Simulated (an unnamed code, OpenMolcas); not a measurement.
# How long does CCSD(T) take for CH2BFS?

CH2BFS (SMILES FB1CS1) has 6 atoms, and is taken here as neutral and with spin multiplicity 1. A run at the CCSD(T)/def2-TZVPP level (163 basis functions) needed 27 s in the unnamed code, on 2 threads of an Arm Neoverse V1.

Neighbour distances include: C–S 1.90 Å, B–S 1.74 Å, B–F 1.31 Å, B–C 1.52 Å. Single points, run with the unnamed code. Hardware for each run: 2 threads of an Arm Neoverse V1.

| Method | Basis | Energy (hartree) | Correlation energy (hartree) | HOMO–LUMO gap (eV) | Dipole (D) | Wall time | Notes |
| --- | --- | --- | --- | --- | --- | --- | --- |
| LDA | def2-TZVPP (163 functions) | −559.68178 | – | 4.91 | – | 0.95 s |  |
| BLYP-D4 | def2-TZVPP (163 functions) | −562.29684 | – | 5.03 | – | 1.7 s |  |
| B97M-V | def2-TZVPP (163 functions) | −562.20495 | – | 5.75 | – | 7.0 s |  |
| r²SCAN-D4 | def2-TZVPP (163 functions) | −562.21926 | – | 5.64 | 1.31 | 3.9 s | also forces |
| HSE06-D4 | def2-TZVPP (163 functions) | −561.99724 | – | 6.43 | – | 2.4 s |  |
| PBE0-D4 | def2-TZVPP (163 functions) | −562.01273 | – | 7.22 | – | 2.2 s |  |
| r²SCAN0-D4 | def2-TZVPP (163 functions) | −562.19530 | – | 7.59 | – | 3.9 s |  |
| PBE-QIDH | def2-TZVPP (163 functions) | −561.89983 | – | – | – | 3.7 s | 8 frozen orbitals |
| MP2 | def2-QZVPP (301 functions) | −561.56676 | −0.73477 | – | – | 10 s | 8 frozen orbitals |
| RPA@PBE | def2-TZVPP (163 functions) | −561.85035 | −1.08122 | – | – | 3.2 s | 8 frozen orbitals |
| CCSD(T) | def2-TZVPP (163 functions) | −561.54660 | −0.73281 | – | – | 27 s | 8 frozen orbitals |

On like hardware and at like settings, PBE-QIDH/def2-TZVPP took about 2.2 times as long as BLYP-D4/def2-TZVPP, RPA@PBE/def2-TZVPP about 1.9 times and CCSD(T)/def2-TZVPP about 16 times. No ratio to BLYP-D4/def2-TZVPP is drawn for r²SCAN-D4/def2-TZVPP or MP2/def2-QZVPP, since the runs differ in settings.

Another geometry was used too. Neighbour distances include: C–S 1.88 Å, B–S 1.74 Å, B–F 1.31 Å, B–C 1.53 Å. Single points, computed with OpenMolcas 26.06. Settings: aug-cc-pVDZ (114 functions). Each run used 1 thread of an Arm Neoverse V1.

| Method | Energy (hartree) | Correlation energy (hartree) | HOMO–LUMO gap (eV) | Dipole (D) | Notes |
| --- | --- | --- | --- | --- | --- |
| PBE | −561.90496 | – | 4.97 | 1.24 | also forces |
| r²SCAN | −562.15343 | – | 5.58 | 1.32 | also forces |
| HF | −560.74987 | – | 11.29 | 1.60 | also forces |
| B3LYP | −562.27951 | – | 6.66 | 1.32 | also forces |
| MP2 | −561.31135 | −0.56148 | – | – | 8 frozen orbitals |
| CCSD(T) | −561.35890 | −0.60902 | – | – | 8 frozen orbitals; Cholesky decomposition |

The CCSD(T)/def2-TZVPP run was launched with `dft run in.yaml --threads 2 --pin off --events-out ev --progress --plain --max-ram 4352MiB`.

Times are wall-clock times, each measured once on a shared host, where other jobs can slow it. The times of the unnamed code are those of a development build of December 2026. Unless noted, its times include a search for a lower state from other starts. The results hold for the settings shown, and need not be converged.
